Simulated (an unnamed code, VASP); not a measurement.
How long does r²SCAN take for Cs2CO3?

The system is a periodic cell of composition Cs2CO3. A run at the r²SCAN level (24 atoms, 4×3×3 k mesh) took 4.1 min in VASP, on one NVIDIA H100 GPU and 4 MPI ranks on an AMD EPYC 7R13 (Zen 3).

Cell: 24 atoms, space group P2_1/c, edges of 6.120, 10.270 and 8.140 Å, angles of 90°, 95.9° and 90°, 21.21 Å³ per atom. Single point with forces, stress and field gradients, run with VASP 6.6.1. Settings: plane waves to 580 eV with PAW (C, Cs_sv, O); a 4×3×3 k mesh; no spin polarisation. r²SCAN took 4.1 min on one NVIDIA H100 GPU and 4 MPI ranks on an AMD EPYC 7R13 (Zen 3). Result: gap 3.96 eV, pressure −0.2 GPa, largest force 0.220 eV/Å.

The time of r²SCAN includes a first step with PBE, which took 1.8 min. A busy host probably lengthened the run of r²SCAN.

Starting cell: 24 atoms, space group P2_1/c, edges of 6.120, 10.270 and 8.140 Å, angles of 90°, 95.9° and 90°, 21.21 Å³ per atom. Relaxation of the atoms, run with the unnamed code. Further output: populations, fields on a grid and field gradients. Settings: plane waves to 420 eV with PAW; a 4×3×3 k mesh; no spin polarisation; PBE. Result: gap 3.48 eV.

Each step of the r²SCAN run was launched with:
    mpirun -np 4 vasp_std > vasp.out

Each time is the wall time of a single run on a shared host, where other jobs can slow it. Other jobs may have used the GPU too. Gaps are read on the k mesh, which can miss the band edges. Results belong to these settings; their convergence is not shown here.
